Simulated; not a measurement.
Timings for MgTeO4: PBE, HSE06 and more

The system is a crystal of composition MgTeO4. A run at the HSE06 level (12 atoms, 4×4×4 k mesh) finished in 66 s, on one NVIDIA H100 GPU and 2 threads of an AMD EPYC 7R13 (Zen 3). Every run below took under five minutes.

Cell: 12 atoms, space group P2/c, edges of 4.689, 5.598 and 5.038 Å, angles of 90°, 93.1° and 90°, 11.00 Å³ per atom. Single points with forces, stress and bands on a path, computed with an electronic-structure code. Settings: no spin polarisation. Each run used one NVIDIA H100 GPU and 2 threads of an AMD EPYC 7R13 (Zen 3).

Method  Basis        k mesh  Gap (eV)  Pressure (GPa)  Largest force (eV/Å)  Wall time  Notes
PBE     PAW, 420 eV  6×6×6   1.92      7.7             0.495                 5.8 s      also fields on a grid
r²SCAN  PAW, 500 eV  6×6×6   2.50      0.0             0.003                 8.8 s
HSE06   PAW, 420 eV  4×4×4   3.62      −1.9            0.372                 66 s
PBE0    PAW, 420 eV  4×4×4   4.36      −2.0            0.376                 61 s

No ratio to PBE is drawn for r²SCAN, HSE06 or PBE0, since the runs differ in settings.

Starting cell: 12 atoms, space group P2/c, edges of 4.756, 5.679 and 5.111 Å, angles of 90°, 93.6° and 90°, 11.48 Å³ per atom. Relaxations of cell and atoms, computed with an electronic-structure code. Settings: a 6×4×4 k mesh; no spin polarisation. Hardware for each run: one NVIDIA H100 GPU and 2 threads of an AMD EPYC 7R13 (Zen 3).

Method  Basis        Relaxed volume (Å³/atom)  Gap (eV)  Wall time  Notes
PBEsol  PAW, 420 eV  11.10                     1.70      22 s
r²SCAN  PAW, 500 eV  11.00                     2.50      19 s       also fields on a grid

No cost ratio is given, since the runs differ in settings.

Times are wall-clock times, each measured once on a shared host, where other jobs can slow it. Other jobs may have used the GPU too. The program was a development build of December 2026, and later builds may differ in speed. Gaps are read on the k mesh, which can miss the band edges. Results belong to these settings; their convergence is not shown here.
